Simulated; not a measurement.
# The cost of calculations on CH5FNSi

CH5FNSi (SMILES NC[SiH]F) has 9 atoms, and is taken here as neutral and with spin multiplicity 2. A run at the r²SCAN-D4/def2-SVP level (85 basis functions) needed 1.3 s, on 2 threads of an Intel Xeon 6975P-C (Granite Rapids).

Neighbour distances include: Si–F 1.63 Å, Si–C 1.91 Å, C–N 1.46 Å, Si–H 1.45 Å. Single points, run with an electronic-structure code. Settings: unrestricted. Each run used 2 threads of an Intel Xeon 6975P-C (Granite Rapids).
- r²SCAN-D4 (def2-SVP, 85 functions; no search from other starts): 1.3 s; energy −484.82582 hartree
- HF (STO-3G, 29 functions): 0.10 s; energy −477.65097 hartree

No cost ratio is given, since the runs differ in settings.

The r²SCAN-D4/def2-SVP run was launched with `dft run input.yaml --threads 2 --pin off --max-ram 4350MiB --events-out events.jsonl --progress --plain --runs-dir runs`.

Times are wall-clock times, each measured once on a shared host, where other jobs can slow it. The program was a development build of December 2026, and later builds may differ in speed. Unless noted, its times include a search for a lower state from other starts. Results belong to these settings; their convergence is not shown here.
